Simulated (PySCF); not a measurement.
# The cost of calculations on C7H8ClN

C7H8ClN (SMILES CNc1ccc(Cl)cc1) has 17 atoms, and is taken here as neutral and with spin multiplicity 1. An NMR calculation at the B3LYP/pcSseg-1 level (200 basis functions) needed 35 s in PySCF, on 1 thread of an Arm Neoverse V1.

Neighbour distances include: C–Cl 1.73 Å, C–N 1.37 to 1.44 Å, C–C 1.38 to 1.40 Å, N–H 1.01 Å. NMR calculations, computed with PySCF 2.14.0 (with in-house routines). Settings: pcSseg-1 (200 functions); density fitting. Each run used 1 thread of an Arm Neoverse V1.

| Method | Mean C shielding (ppm) | Mean H shielding (ppm) | HOMO–LUMO gap (eV) | Wall time | Notes |
| --- | --- | --- | --- | --- | --- |
| B3LYP | 64.2 | 26.83 | 5.05 | 35 s | continuum solvent, cyclohexane |
| PBE0 | 70.1 | 26.52 | 5.40 | 35 s | continuum solvent, tetrahydrofuran |

No ratio is drawn from the two times, since the runs differ in settings.

Times are wall-clock times, each measured once on a shared host, where other jobs can slow it. The results hold for the settings shown, and need not be converged.
